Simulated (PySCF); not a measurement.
# How long does PBE0 take for C5H11NOSi2?

C5H11NOSi2 (SMILES N[SiH](C[SiH3])c1ccco1) has 20 atoms, and is taken here as neutral and with spin multiplicity 1. An NMR calculation at the PBE0/pcSseg-1 level (222 basis functions) took 41 s in PySCF, on 1 thread of an Arm Neoverse V1. Every run below took under a minute.

Neighbour distances include: Si–N 1.73 Å, Si–C 1.87 to 1.88 Å, C–O 1.34 to 1.36 Å, C–C 1.36 to 1.43 Å. NMR calculations, computed with PySCF 2.14.0 (with in-house routines). Settings: pcSseg-1 (222 functions); density fitting. Each one ran with 1 thread of an Arm Neoverse V1.

| Method | Mean C shielding (ppm) | Mean H shielding (ppm) | HOMO–LUMO gap (eV) | Wall time | Notes |
| --- | --- | --- | --- | --- | --- |
| PBE0 | 74.3 | 27.59 | 6.50 | 41 s | continuum solvent, tetrahydrofuran |
| ωB97X-D | 73.9 | 27.89 | 10.04 | 54 s |  |

No ratio is drawn from the two times, since the runs differ in settings.

Each time is the wall time of a single run on a shared host, where other jobs can slow it. The results hold for the settings shown, and need not be converged.
